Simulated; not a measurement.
The cost of calculations on C2H6FNO2W

C2H6FNO2W has 13 atoms, and is taken here with a charge of +1 and with spin multiplicity 2. A run at the CCSD(T)/def2-TZVPP level (326 basis functions) needed 2.9 min, on one NVIDIA H100 GPU and 2 threads of an AMD EPYC 7R13 (Zen 3). Every run below took under five minutes.

Neighbour distances include: W–F 1.88 Å, W–O 1.71 to 1.87 Å, W–N 1.74 Å, C–O 1.41 Å. Single points, run with an electronic-structure code. Settings: unrestricted; core potential. Hardware for each run: one NVIDIA H100 GPU and 2 threads of an AMD EPYC 7R13 (Zen 3).

Method     Basis                       Energy (hartree)  Correlation energy (hartree)  Wall time  Notes
PBE-D4     def2-TZVPP (326 functions)  −451.62139        –                             14 s
r²SCAN-D4  def2-TZVPP (326 functions)  −451.83196        –                             11 s
B3LYP-D4   def2-TZVPP (326 functions)  −452.00899        –                             11 s
PBE0-D4    def2-TZVPP (326 functions)  −451.54208        –                             12 s
ωB97M-V    def2-TZVPP (326 functions)  −451.72737        –                             16 s
B2PLYP     def2-TZVPP (326 functions)  −451.59191        –                             14 s       6 frozen orbitals
MP2        def2-QZVPP (603 functions)  −451.09078        −1.85171                      42 s       6 frozen orbitals
CCSD(T)    def2-TZVPP (326 functions)  −451.01914        −1.79913                      2.9 min    6 frozen orbitals

No ratio to PBE-D4/def2-TZVPP is drawn for the higher levels, because of different settings or searches for a lower state. ⟨S²⟩ of the unrestricted determinant reaches 1.12, against 0.75 for a pure spin state.

The CCSD(T)/def2-TZVPP run was launched with:
    dft run in.yaml --threads 2 --pin off --events-out ev --progress --plain --max-ram 32768MiB --backend cuda --devices 0, --max-vram 18GiB

Times are wall-clock times, each measured once on a shared host, where other jobs can slow it. Other jobs may have used the GPU too. The program was a development build of December 2026, and later builds may differ in speed. Unless noted, its times include a search for a lower state from other starts. The results hold for the settings shown, and need not be converged.
